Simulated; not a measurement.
The cost of calculations on Li9N2

Li9N2 has 11 atoms, and is taken here as neutral and with spin multiplicity 2. A run at the CCSD(T)/def2-SVP level (109 basis functions) needed 48 s, on 4 threads of an AMD EPYC 7B13 (Zen 3), building on an earlier run.

Neighbour distances: N–N 1.41 Å, Li–N 1.74 to 1.97 Å, Li–Li 2.39 to 3.17 Å. Single points, computed with an electronic-structure code. Settings: unrestricted; no search from other starts; started from an earlier run. Hardware for each run: 4 threads of an AMD EPYC 7B13 (Zen 3).

Method     Basis                      Energy (hartree)  Correlation energy (hartree)  Dipole (D)  Wall time  Notes
PBE-D4     def2-TZVP (188 functions)  −176.98342        –                             2.74        5.5 s      also forces
revPBE-D4  def2-TZVP (188 functions)  −177.27443        –                             –           4.3 s
r²SCAN-D4  def2-TZVP (188 functions)  −177.19563        –                             –           18 s
B3LYP-D4   def2-TZVP (188 functions)  −177.36320        –                             –           5.5 s
PBE0-D4    def2-TZVP (188 functions)  −177.00454        –                             –           12 s
ωB97M-V    def2-TZVP (188 functions)  −177.17302        –                             –           14 s
MP2        def2-TZVP (188 functions)  −176.82508        −0.80944                      –           4.1 s      2 frozen orbitals
CCSD(T)    def2-SVP (109 functions)   −176.35221        −0.51427                      –           48 s       2 frozen orbitals

No ratio to PBE-D4/def2-TZVP is drawn for the higher levels, since the runs differ in settings. ⟨S²⟩ of the unrestricted determinant reaches 1.76, against 0.75 for a pure spin state. The T1 diagnostic reaches 0.070, so coupled cluster is less dependable here than usual.

The CCSD(T)/def2-SVP run was launched with:
    dft run in.yaml --threads 4 --pin off --events-out ev --progress --plain --max-ram 4787MiB

Each time is the wall time of a single run on a host shared with other jobs, which makes it rough. The times of the program are those of a development build of December 2026. Results belong to these settings; their convergence is not shown here.
